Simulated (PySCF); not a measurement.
# C2CeN2S2 at 2 levels of theory: results, times and hardware

C2CeN2S2 has 7 atoms, and is taken here as neutral and with spin multiplicity 1. A run at the TPSS level (123 basis functions) needed 12 s in PySCF, on 2 threads of an Arm Neoverse V1, building on an earlier run. Every run below took under a minute.

Neighbour distances: Ce–N 2.42 Å, C–S 1.59 Å, C–N 1.20 Å. Single points with forces, computed with PySCF 2.14.0. Settings: Ce lcecp-0-SVP with ECP48, N def2-SVP, C def2-SVP, S def2-SVP (123 functions); density fitting; 2 f electrons in the core, outside the multiplicity; started from an earlier run. Each one ran with 2 threads of an Arm Neoverse V1.
- TPSS: 12 s; energy −1008.58203 hartree, HOMO–LUMO gap 2.59 eV, dipole 8.46 D
- HF: 4.5 s; energy −1005.71794 hartree, HOMO–LUMO gap 7.91 eV, dipole 9.72 D

No cost ratio is given, because of a start from an earlier run.

The TPSS run was launched with `OMP_NUM_THREADS=2 python run.py`.

Each time is the wall time of a single run on a shared host, where other jobs can slow it. The results hold for the settings shown, and need not be converged.
